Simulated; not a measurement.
# What LDA and CCSD(T) cost for CH3GaOS

CH3GaOS (SMILES [OH][Ga]1[CH2][S]1) has 7 atoms, and is taken here as neutral and with spin multiplicity 1. A run at the CCSD(T)/def2-QZVPP level (363 basis functions) needed 37 s, on one NVIDIA H100 GPU and 2 threads of an AMD EPYC 7R13 (Zen 3). Every run below took under a minute.

Neighbour distances include: Ga–S 2.16 Å, Ga–O 1.76 Å, Ga–C 1.92 Å, C–S 1.91 Å. Single points, computed with an electronic-structure code.

| Method | Basis | Energy (hartree) | Correlation energy (hartree) | HOMO–LUMO gap (eV) | Dipole (D) | Wall time | Hardware | Notes |
| --- | --- | --- | --- | --- | --- | --- | --- | --- |
| LDA | def2-TZVPP (194 functions) | −2432.95938 | – | 3.29 | – | 1.9 s | 2 threads, AMD EPYC 7R13 (Zen 3) |  |
| BLYP-D4 | def2-TZVPP (194 functions) | −2438.30549 | – | 3.26 | – | 2.6 s | 2 threads, AMD EPYC 7R13 (Zen 3) |  |
| B97M-V | def2-TZVPP (194 functions) | −2437.76219 | – | 3.76 | – | 10 s | 2 threads, AMD EPYC 7R13 (Zen 3) |  |
| r²SCAN-D4 | def2-TZVPP (194 functions) | −2438.16082 | – | 3.89 | 3.43 | 6.0 s | 2 threads, AMD EPYC 7R13 (Zen 3) | also forces |
| HSE06-D4 | def2-TZVPP (194 functions) | −2437.72778 | – | 4.63 | – | 4.9 s | 2 threads, AMD EPYC 7R13 (Zen 3) |  |
| PBE0-D4 | def2-TZVPP (194 functions) | −2437.74121 | – | 5.40 | – | 4.6 s | 2 threads, AMD EPYC 7R13 (Zen 3) |  |
| r²SCANh-D4 | def2-TZVPP (194 functions) | −2438.14053 | – | 4.62 | – | 7.5 s | 2 threads, AMD EPYC 7R13 (Zen 3) |  |
| B2PLYP | def2-TZVPP (194 functions) | −2437.68146 | – | – | – | 8.5 s | 2 threads, AMD EPYC 7R13 (Zen 3) | 16 frozen orbitals |
| RPA@PBE | def2-TZVPP (194 functions) | −2436.51947 | −1.26358 | – | – | 6.5 s | 2 threads, AMD EPYC 7R13 (Zen 3) | 16 frozen orbitals |
| CCSD(T) | def2-TZVPP (194 functions) | −2436.18367 | −0.86070 | – | – | 8.5 s | 1 × NVIDIA H100 + 2 threads, AMD EPYC 7R13 (Zen 3) | 16 frozen orbitals |
| CCSD(T) | def2-QZVPP (363 functions) | −2436.51522 | −1.13582 | – | – | 37 s | 1 × NVIDIA H100 + 2 threads, AMD EPYC 7R13 (Zen 3) | 16 frozen orbitals |

At the same numerical settings on the same kind of machine, B97M-V/def2-TZVPP took about 3.9 times as long as BLYP-D4/def2-TZVPP, and RPA@PBE/def2-TZVPP about 2.6 times. No ratio to BLYP-D4/def2-TZVPP is drawn for the other higher levels, because of different hardware or settings or possibly different loads on the hosts.

The CCSD(T)/def2-QZVPP run was launched with `dft run in.yaml --threads 2 --pin off --events-out ev --progress --plain --max-ram 32768MiB --backend cuda --devices 0, --max-vram 18GiB`.

Each time is the wall time of a single run on a shared host, where other jobs can slow it. Other jobs may have used the GPU too. The program was a development build of December 2026, and later builds may differ in speed. Unless noted, its times include a search for a lower state from other starts. Results belong to these settings; their convergence is not shown here.
